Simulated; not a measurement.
# Timings for C4H6ClF: PBE, CCSD(T) and more

C4H6ClF (SMILES C=C(C)C(F)Cl) has 12 atoms, and is taken here as neutral and with spin multiplicity 1. A run at the CCSD(T)/def2-TZVPP level (281 basis functions) took 6.0 min, on 4 threads of an Arm Neoverse V1. Every run below took under ten minutes.

Neighbour distances: C–Cl 1.79 Å, C–F 1.35 Å, C–C 1.33 to 1.49 Å, C–H 1.08 to 1.09 Å. Single points, run with an electronic-structure code. Hardware for each run: 4 threads of an Arm Neoverse V1.

| Method | Basis | Energy (hartree) | Correlation energy (hartree) | HOMO–LUMO gap (eV) | Dipole (D) | Wall time | Notes |
| --- | --- | --- | --- | --- | --- | --- | --- |
| PBE-D4 | def2-TZVPP (281 functions) | −715.69071 | – | 5.12 | 2.09 | 3.1 s | also forces |
| r²SCAN-D4 | def2-TZVPP (281 functions) | −716.01089 | – | 5.54 | 2.21 | 6.0 s | also forces |
| PBE0-D4 | def2-TZVPP (281 functions) | −715.74568 | – | 7.28 | – | 3.9 s |  |
| ωB97M-V | def2-TZVPP (281 functions) | −716.05272 | – | 11.63 | 2.16 | 14 s | also forces |
| ωB97X-V | def2-TZVPP (281 functions) | −716.03011 | – | 11.85 | – | 9.5 s |  |
| B2PLYP | def2-TZVPP (281 functions) | −715.84689 | – | – | – | 7.5 s | 10 frozen orbitals |
| MP2 | def2-QZVPP (535 functions) | −715.20730 | −1.18840 | – | – | 34 s | 10 frozen orbitals |
| CCSD(T) | def2-TZVPP (281 functions) | −715.19259 | −1.19757 | – | – | 6.0 min | 10 frozen orbitals |

With matching settings and hardware, r²SCAN-D4/def2-TZVPP took about 1.9 times as long as PBE-D4/def2-TZVPP, and ωB97M-V/def2-TZVPP about 4.5 times. No ratio to PBE-D4/def2-TZVPP is drawn for the other higher levels, since the runs differ in settings.

The CCSD(T)/def2-TZVPP run was launched with `dft run in.yaml --threads 4 --pin off --events-out ev --progress --plain --max-ram 10444MiB`.

Times are wall-clock times, each measured once on a host shared with other jobs, which makes it rough. The times of the program are those of a development build of December 2026. Unless noted, its times include a search for a lower state from other starts. The results hold for the settings shown, and need not be converged.
